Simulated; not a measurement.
# Timings for C13H24S3Ti: PBE, PBE0 and more

C13H24S3Ti has 41 atoms, and is taken here as neutral and with spin multiplicity 3, which need not be its ground state. A run at the PBE0-D4/def2-TZVP level (703 basis functions) finished in 14 s, on one NVIDIA H100 GPU and 2 threads of an AMD EPYC 7R13 (Zen 3).

Neighbour distances include: Ti–S 2.30 to 2.35 Å, Ti–C 2.36 to 2.74 Å, C–S 1.83 Å, C–C 1.42 to 1.50 Å. Single points, computed with an electronic-structure code. Settings: def2-TZVP (703 functions); unrestricted; no search from other starts; density fitting. Each run used one NVIDIA H100 GPU and 2 threads of an AMD EPYC 7R13 (Zen 3).
- PBE-D4 (started from an earlier run): 16 s; energy −2552.81176 hartree
- r²SCAN-D4 (started from an earlier run): 20 s; energy −2553.79413 hartree
- PBE0-D4: 14 s; energy −2552.98583 hartree

No ratio to PBE-D4 is drawn for r²SCAN-D4 or PBE0-D4, because of different settings or a start from an earlier run.

The PBE0-D4 run was launched with `dft run in.yaml --threads 2 --pin off --events-out ev --progress --plain --max-ram 32768MiB --backend cuda --devices 0, --max-vram 18GiB`.

Each time is the wall time of a single run on a shared host, where other jobs can slow it. Other jobs may have used the GPU too. The times of the program are those of a development build of December 2026. Results belong to these settings; their convergence is not shown here.
